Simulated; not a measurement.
# CH7B5S at 10 levels of theory: results, times and hardware

CH7B5S has 14 atoms, and is taken here with a charge of −2 and with spin multiplicity 1. A run at the CCSD(T)/def2-SVPD level (203 basis functions) needed 85 s, on 4 threads of an Intel Xeon at 2.7 GHz, building on an earlier run. Every run below took under five minutes.

Neighbour distances include: C–S 1.85 Å, B–S 1.86 Å, B–B 1.66 to 1.86 Å, C–H 1.11 to 1.12 Å. Single points, computed with an electronic-structure code. Settings: no search from other starts. Each one ran with 4 threads of an Intel Xeon at 2.7 GHz.

| Method | Basis | Energy (hartree) | Correlation energy (hartree) | HOMO–LUMO gap (eV) | Wall time | Notes |
| --- | --- | --- | --- | --- | --- | --- |
| PBE-D4 | def2-TZVPD (331 functions) | −564.34371 | – | 0.46 | 6.5 s | started from an earlier run; also forces |
| r²SCAN-D4 | def2-TZVPD (331 functions) | −564.62719 | – | 0.78 | 8.5 s | started from an earlier run |
| HF | 6-31G (81 functions) | −562.55923 | – | 10.39 | 1.2 s |  |
| BHLYP-D4 | def2-TZVPD (331 functions) | −564.64546 | – | 2.53 | 11 s | started from an earlier run |
| LC-ωPBE | def2-TZVPD (331 functions) | −564.50345 | – | 4.69 | 9.5 s | started from an earlier run |
| PBE0-D4 | def2-TZVPD (331 functions) | −564.40611 | – | 1.57 | 7.5 s | started from an earlier run |
| PBE-QIDH | def2-TZVPD (331 functions) | −564.26789 | – | – | 17 s | 11 frozen orbitals; started from an earlier run |
| MP2 | def2-TZVPD (331 functions) | −563.71715 | −0.94631 | – | 9.0 s | 11 frozen orbitals; started from an earlier run |
| RPA@PBE | def2-TZVPD (331 functions) | −564.28118 | −1.57430 | – | 16 s | 11 frozen orbitals; started from an earlier run |
| CCSD(T) | def2-SVPD (203 functions) | −563.39385 | −0.91943 | – | 85 s | 11 frozen orbitals; started from an earlier run |

No ratio to PBE-D4/def2-TZVPD is drawn for the higher levels, since the runs differ in settings. The highest filled level lies above zero in at least one run, where the extra charge is then held only by the finite basis.

The CCSD(T)/def2-SVPD run was launched with `dft run in.yaml --threads 4 --pin off --events-out ev --progress --plain --max-ram 4787MiB`.

Each time is the wall time of a single run on a host shared with other jobs, which makes it rough. The times of the program are those of a development build of December 2026. Results belong to these settings; their convergence is not shown here.
